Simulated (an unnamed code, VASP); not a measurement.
# ZnGaAlO4: results and run times by method

The system is a periodic cell of composition ZnGaAlO4. A run at the HSE06 level (56 atoms, 1×1×1 k mesh) took 14 min in VASP, on one NVIDIA H100 GPU and 4 MPI ranks on an AMD EPYC 7R13 (Zen 3).

Cell: 56 atoms, space group P1, edges of 8.217 Å, angles of 90°, 9.91 Å³ per atom. Single point with forces and stress, run with VASP 6.6.1. Settings: plane waves to 520 eV with PAW (Al, Ga_d, O, Zn); a 1×1×1 k mesh; no spin polarisation. HSE06 (PRECFOCK = Fast) took 14 min on one NVIDIA H100 GPU and 4 MPI ranks on an AMD EPYC 7R13 (Zen 3). Result: gap 5.17 eV, pressure −0.4 GPa, largest force 0.327 eV/Å.

The time of HSE06 includes a first step with PBE, which took 3.9 min. A busy host probably lengthened the run of HSE06.

Starting cell: 56 atoms, space group P1, edges of 8.215 Å, angles of 90°, 9.90 Å³ per atom. Relaxation of the atoms and part of the cell, run with the unnamed code. Further output: populations. Settings: plane waves to 420 eV with PAW; a 1×1×1 shifted k mesh; no spin polarisation; symmetry off; PBEsol. Result: relaxed volume 9.91 Å³/atom, gap 4.26 eV.

Each step of the HSE06 run was launched with `mpirun -np 4 vasp_gam > vasp.out`.

Times are wall-clock times, each measured once on a shared host, where other jobs can slow it. Other jobs may have used the GPU too. The unnamed code was a development build of December 2026. Gaps are read on the k mesh, which can miss the band edges. The 1×1×1 mesh is coarse, and a denser one would cost more. Results belong to these settings; their convergence is not shown here.
